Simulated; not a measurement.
# MgH2OF at 6 levels of theory: results, times and hardware

MgH2OF (SMILES [OH2+][Mg][F]) has 5 atoms, and is taken here with a charge of +1 and with spin multiplicity 1. A run at the CCSD(T)/def2-TZVPP level (122 basis functions) took 12 s, on 2 threads of an Arm Neoverse V2.

Neighbour distances: Mg–F 1.71 Å, Mg–O 1.97 Å, O–H 0.97 Å. Single points, run with an electronic-structure code. Settings: def2-TZVPP (122 functions). Each run used 2 threads of an Arm Neoverse V2.
- PBE-D4: 0.80 s; energy −375.95891 hartree
- r²SCAN-D4: 1.6 s; energy −376.15645 hartree
- B3LYP-D4: 0.90 s; energy −376.28429 hartree
- PBE0-D4: 0.85 s; energy −375.97749 hartree, HOMO–LUMO gap 7.16 eV
- ωB97M-V: 3.3 s; energy −376.19987 hartree
- CCSD(T) (3 frozen orbitals): 12 s; energy −375.73064 hartree, correlation energy −0.71878 hartree

On like hardware and at like settings, ωB97M-V took about 2.1 times as long as r²SCAN-D4, and CCSD(T) about 7.2 times. No ratio to r²SCAN-D4 is drawn for B3LYP-D4 or PBE0-D4, because of a very short run.

The CCSD(T) run was launched with `dft run in.yaml --threads 2 --pin off --events-out ev --progress --plain --max-ram 4352MiB`.

Each time is the wall time of a single run on a host shared with other jobs, which makes it rough. The program was a development build of December 2026, and later builds may differ in speed. Unless noted, its times include a search for a lower state from other starts. Results belong to these settings; their convergence is not shown here.
